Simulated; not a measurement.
# The cost of calculations on C12H10Fe

C12H10Fe has 23 atoms, and is taken here with a charge of +2 and with spin multiplicity 3, which need not be its ground state. A run at the PBE0-D4/def2-TZVP level (477 basis functions) needed 9.1 s, on one NVIDIA H100 GPU and 2 threads of an AMD EPYC 7R13 (Zen 3). Every run below took under ten seconds.

Neighbour distances: Fe–C 2.06 to 2.15 Å, C–C 1.23 to 1.45 Å, C–H 1.08 to 1.10 Å. Single points, run with an electronic-structure code. Settings: def2-TZVP (477 functions); unrestricted; no search from other starts; density fitting. Each run used one NVIDIA H100 GPU and 2 threads of an AMD EPYC 7R13 (Zen 3).
- PBE-D4 (started from an earlier run): 4.1 s; energy −1725.68271 hartree
- r²SCAN-D4 (started from an earlier run): 7.0 s; energy −1726.20735 hartree
- PBE0-D4: 9.1 s; energy −1725.69181 hartree

No ratio to PBE-D4 is drawn for r²SCAN-D4 or PBE0-D4, because of different settings or a start from an earlier run. ⟨S²⟩ of the unrestricted determinant reaches 2.19, against 2.00 for a pure spin state.

The PBE0-D4 run was launched with `dft run in.yaml --threads 2 --pin off --events-out ev --progress --plain --max-ram 22528MiB --backend cuda --devices 0, --max-vram 18GiB`.

Each time is the wall time of a single run on a shared host, where other jobs can slow it. Other jobs may have used the GPU too. The program was a development build of December 2026, and later builds may differ in speed. The results hold for the settings shown, and need not be converged.
